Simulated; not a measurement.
# The cost of calculations on C9H8O2Ru

C9H8O2Ru has 20 atoms, and is taken here as neutral and with spin multiplicity 1. A run at the MP2/def2-SVP level (225 basis functions) finished in 7.5 s, on 4 threads of an Arm Neoverse V1, building on an earlier run.

Neighbour distances: Ru–C 1.85 to 2.28 Å, C–O 1.15 Å, C–C 1.34 to 1.44 Å, C–H 1.09 to 1.10 Å. Single points, computed with an electronic-structure code. Settings: no search from other starts. Each one ran with 4 threads of an Arm Neoverse V1.

| Method | Basis | Energy (hartree) | Correlation energy (hartree) | HOMO–LUMO gap (eV) | Dipole (D) | Wall time | Notes |
| --- | --- | --- | --- | --- | --- | --- | --- |
| BLYP-D4 | def2-TZVP (429 functions) | −593.25515 | – | 3.63 | – | 12 s | core potential; started from an earlier run |
| PBE-D4 | def2-TZVP (429 functions) | −592.85628 | – | 3.66 | – | 11 s | core potential; started from an earlier run |
| r²SCAN-D4 | def2-TZVP (429 functions) | −593.17743 | – | 4.01 | – | 20 s | core potential; started from an earlier run |
| HF | STO-3G (90 functions) | −4886.67193 | – | 12.72 | – | 1.3 s |  |
| PBE0-D4 | def2-TZVP (429 functions) | −592.81264 | – | 5.74 | 3.64 | 33 s | core potential; started from an earlier run; also forces |
| B2PLYP | def2-TZVP (429 functions) | −592.86971 | – | – | – | 41 s | 11 frozen orbitals; core potential; started from an earlier run |
| MP2 | def2-SVP (225 functions) | −590.96332 | −2.07170 | – | – | 7.5 s | 11 frozen orbitals; core potential; started from an earlier run |

No ratio to PBE-D4/def2-TZVP is drawn for the higher levels, because of different settings or a start from an earlier run.

The MP2/def2-SVP run was launched with `dft run in.yaml --threads 4 --pin off --events-out ev --progress --plain --max-ram 6963MiB`.

Each time is the wall time of a single run on a shared host, where other jobs can slow it. The times of the program are those of a development build of December 2026. Results belong to these settings; their convergence is not shown here.
